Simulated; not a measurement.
Timings for CH2CaMgSi: HF and r²SCAN

CH2CaMgSi has 6 atoms, and is taken here as neutral and with spin multiplicity 1. A run at the r²SCAN-D4/def2-SVP level (84 basis functions) finished in 2.7 s, on 1 thread of an Intel Xeon Platinum 8375C (Ice Lake). Every run below took under ten seconds.

Neighbour distances include: Ca–Si 2.83 Å, Ca–Mg 2.80 Å, Ca–C 2.42 Å, Si–C 1.74 Å. Single points, computed with an electronic-structure code. Each one ran with 1 thread of an Intel Xeon Platinum 8375C (Ice Lake).

Method     Basis                    Energy (hartree)  Wall time  Notes
r²SCAN-D4  def2-SVP (84 functions)  −1205.94332       2.7 s      no search from other starts
HF         STO-3G (38 functions)    −1190.98177       0.40 s

No ratio is drawn from the two times, since the runs differ in settings.

The r²SCAN-D4/def2-SVP run was launched with:
    dft run input.yaml --threads 1 --pin off --max-ram 2610MiB --events-out events.jsonl --progress --plain --runs-dir runs

Each time is the wall time of a single run on a shared host, where other jobs can slow it. The program was a development build of December 2026, and later builds may differ in speed. Unless noted, its times include a search for a lower state from other starts. Results belong to these settings; their convergence is not shown here.
